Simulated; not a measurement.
# The cost of calculations on Si2NH6OF

Si2NH6OF (SMILES N[SiH2]O[SiH2]F) has 11 atoms, and is taken here as neutral and with spin multiplicity 1. A run at the CCSD(T)/def2-SVP level (108 basis functions) finished in 9.9 s, on 2 threads of an Arm Neoverse V1.

Neighbour distances include: Si–F 1.63 Å, Si–O 1.64 to 1.68 Å, Si–N 1.72 Å, Si–H 1.48 to 1.49 Å. Single points, computed with an electronic-structure code. Each run used 2 threads of an Arm Neoverse V1.

| Method | Basis | Energy (hartree) | Correlation energy (hartree) | Wall time | Notes |
| --- | --- | --- | --- | --- | --- |
| MP2 | def2-TZVPP (261 functions) | −811.39147 | −0.94409 | 6.6 s | 13 frozen orbitals |
| CCSD(T) | def2-SVP (108 functions) | −810.72370 | −0.79299 | 9.9 s | 13 frozen orbitals |

No ratio is drawn from the two times, since the runs differ in settings.

Another geometry was used too. Neighbour distances include: Si–F 1.61 Å, Si–O 1.60 to 1.64 Å, Si–N 1.72 Å, Si–H 1.45 to 1.46 Å. Single point, computed with an electronic-structure code. Settings: def2-SVP (108 functions); no search from other starts. r²SCAN-D4 took 2.4 s on 2 threads of an Arm Neoverse V1. Result: energy −812.05160 hartree.

The CCSD(T)/def2-SVP run was launched with `dft run input.yaml --threads 2 --pin off --max-ram 4350MiB --events-out events.jsonl --progress --plain --runs-dir runs`.

Times are wall-clock times, each measured once on a shared host, where other jobs can slow it. The times of the program are those of a development build of December 2026. Unless noted, its times include a search for a lower state from other starts. Results belong to these settings; their convergence is not shown here.
